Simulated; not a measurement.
How long does CCSD(T) take for CH4AlBClNO?

CH4AlBClNO (SMILES ClB1[NH][AlH][CH2]O1) has 10 atoms, and is taken here as neutral and with spin multiplicity 1. A run at the CCSD(T)/def2-TZVPP level (264 basis functions) finished in 2.9 min, on 4 threads of an Arm Neoverse V2.

Neighbour distances include: B–Cl 1.77 Å, Al–N 1.79 Å, Al–C 1.97 Å, C–O 1.44 Å. Single points, computed with an electronic-structure code. Each run used 4 threads of an Arm Neoverse V2.

Method      Basis                       Energy (hartree)  Correlation energy (hartree)  HOMO–LUMO gap (eV)  Dipole (D)  Wall time  Notes
LDA         def2-TZVPP (264 functions)  −894.06732        –                             4.57                –           1.4 s
BLYP-D4     def2-TZVPP (264 functions)  −898.18419        –                             4.64                –           2.2 s
B97M-V      def2-TZVPP (264 functions)  −898.03268        –                             5.14                –           11 s
r²SCAN-D4   def2-TZVPP (264 functions)  −898.06448        –                             5.25                3.45        5.5 s      also forces
HSE06-D4    def2-TZVPP (264 functions)  −897.71635        –                             5.98                –           3.5 s
PBE0-D4     def2-TZVPP (264 functions)  −897.74052        –                             6.75                –           3.3 s
r²SCANh-D4  def2-TZVPP (264 functions)  −898.05152        –                             6.01                –           5.5 s
B2PLYP      def2-TZVPP (264 functions)  −897.82960        –                             –                   –           6.5 s      14 frozen orbitals
MP2         cc-pVTZ-DK (244 functions)  −898.78028        −0.96214                      –                   –           7.5 s      14 frozen orbitals; also forces
RPA@PBE     def2-TZVPP (264 functions)  −897.35084        −1.54978                      –                   –           6.0 s      14 frozen orbitals
CCSD(T)     def2-TZVPP (264 functions)  −896.91228        −1.04182                      –                   –           2.9 min    14 frozen orbitals

With matching settings and hardware, B2PLYP/def2-TZVPP took about 4.8 times as long as LDA/def2-TZVPP, RPA@PBE/def2-TZVPP about 4.5 times and CCSD(T)/def2-TZVPP about 130 times. No ratio to LDA/def2-TZVPP is drawn for r²SCAN-D4/def2-TZVPP or MP2/cc-pVTZ-DK, since the runs differ in settings.

The CCSD(T)/def2-TZVPP run was launched with:
    dft run in.yaml --threads 4 --pin off --events-out ev --progress --plain --max-ram 10444MiB

Each time is the wall time of a single run on a host shared with other jobs, which makes it rough. The times of the program are those of a development build of December 2026. Unless noted, its times include a search for a lower state from other starts. The results hold for the settings shown, and need not be converged.
